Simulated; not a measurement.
# AlSiH6O: results and run times by method

AlSiH6O (SMILES [AlH2][OH+][SiH3]) has 9 atoms, and is taken here with a charge of +1 and with spin multiplicity 1. A run at the CCSD(T)/def2-TZVPP level (199 basis functions) took 45 s, on 2 threads of an Arm Neoverse V1. Every run below took under a minute.

Neighbour distances include: Si–O 1.78 Å, Al–O 1.85 Å, Si–H 1.47 Å, Al–H 1.56 Å. Single points, computed with an electronic-structure code. Settings: def2-TZVPP (199 functions). Each one ran with 2 threads of an Arm Neoverse V1.

| Method | Energy (hartree) | Correlation energy (hartree) | HOMO–LUMO gap (eV) | Wall time | Notes |
| --- | --- | --- | --- | --- | --- |
| PBE-D4 | −610.20583 | – | – | 2.3 s |  |
| r²SCAN-D4 | −610.49242 | – | – | 5.5 s |  |
| B3LYP-D4 | −610.64995 | – | – | 2.8 s |  |
| PBE0-D4 | −610.26539 | – | 7.75 | 3.1 s |  |
| ωB97M-V | −610.51288 | – | – | 11 s |  |
| CCSD(T) | −609.57818 | −0.49504 | – | 45 s | 11 frozen orbitals |

At the same numerical settings on the same kind of machine, r²SCAN-D4 took about 2.4 times as long as PBE-D4, ωB97M-V about 4.6 times and CCSD(T) about 19 times.

The CCSD(T) run was launched with `dft run in.yaml --threads 2 --pin off --events-out ev --progress --plain --max-ram 4352MiB`.

Each time is the wall time of a single run on a host shared with other jobs, which makes it rough. The times of the program are those of a development build of December 2026. Unless noted, its times include a search for a lower state from other starts. The results hold for the settings shown, and need not be converged.
